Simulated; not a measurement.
# GeI3F: results and run times by method

GeI3F (SMILES [F][Ge]([I])([I])[I]) has 5 atoms, and is taken here as neutral and with spin multiplicity 3, which need not be its ground state. A run at the PBE0/def2-SVPD level (166 basis functions) needed 61 s, on 2 threads of an Arm Neoverse V1. Every run below took under five minutes.

Neighbour distances: Ge–I 2.49 Å, Ge–F 1.73 Å. Single point, run with an electronic-structure code. Settings: def2-SVPD (166 functions); unrestricted; core potential. PBE0 took 61 s on 2 threads of an Arm Neoverse V1. Result: energy −3069.34405 hartree.

Another geometry was used too. Neighbour distances: Ge–I 2.53 Å, Ge–F 1.78 Å. Single point, run with an electronic-structure code. Settings: def2-SVP (124 functions); unrestricted; no search from other starts; core potential. r²SCAN-D4 took 7.2 s on 2 threads of an Arm Neoverse V1. Result: energy −3069.96800 hartree.

The PBE0/def2-SVPD run was launched with `dft run input.yaml --threads 2 --pin off --max-ram 5220MiB --events-out events.jsonl --progress --plain --runs-dir runs`.

Each time is the wall time of a single run on a host shared with other jobs, which makes it rough. The times of the program are those of a development build of December 2026. Unless noted, its times include a search for a lower state from other starts. Results belong to these settings; their convergence is not shown here.
